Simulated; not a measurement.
# What r²SCAN and CCSD(T) cost for CH3BClSn

CH3BClSn has 7 atoms, and is taken here with a charge of +1 and with spin multiplicity 1. A run at the CCSD(T)/def2-SVP level (87 basis functions) needed 17 s, on 1 thread of an Intel Xeon at 2.5 GHz (Skylake/Cascade Lake). Every run below took under a minute.

Neighbour distances include: Sn–Cl 2.71 Å, B–Sn 2.32 Å, B–Cl 1.84 Å, B–C 1.52 Å. Single points, run with an electronic-structure code. Settings: core potential. Hardware for each run: 1 thread of an Intel Xeon at 2.5 GHz (Skylake/Cascade Lake).
- PBE0 (def2-TZVPD, 203 functions; also forces): 25 s; energy −738.82745 hartree, HOMO–LUMO gap 3.18 eV
- MP2 (def2-TZVPP, 196 functions; 11 frozen orbitals): 20 s; energy −737.70699 hartree, correlation energy −0.73943 hartree
- CCSD(T) (def2-SVP, 87 functions; 11 frozen orbitals): 17 s; energy −737.22404 hartree, correlation energy −0.48874 hartree

No ratio to PBE0/def2-TZVPD is drawn for MP2/def2-TZVPP or CCSD(T)/def2-SVP, since the runs differ in settings.

Another geometry was used too. Neighbour distances include: Sn–Cl 2.50 Å, B–Sn 2.34 Å, B–Cl 1.79 Å, B–C 1.54 Å. Single point, run with an electronic-structure code. Settings: def2-SVP (87 functions); no search from other starts; core potential. r²SCAN-D4 took 4.8 s on 1 thread of an Intel Xeon at 2.5 GHz (Skylake/Cascade Lake). Result: energy −738.82422 hartree.

The CCSD(T)/def2-SVP run was launched with `dft run input.yaml --threads 1 --pin off --max-ram 2610MiB --events-out events.jsonl --progress --plain --runs-dir runs`.

Each time is the wall time of a single run on a host shared with other jobs, which makes it rough. The program was a development build of December 2026, and later builds may differ in speed. Unless noted, its times include a search for a lower state from other starts. The results hold for the settings shown, and need not be converged.
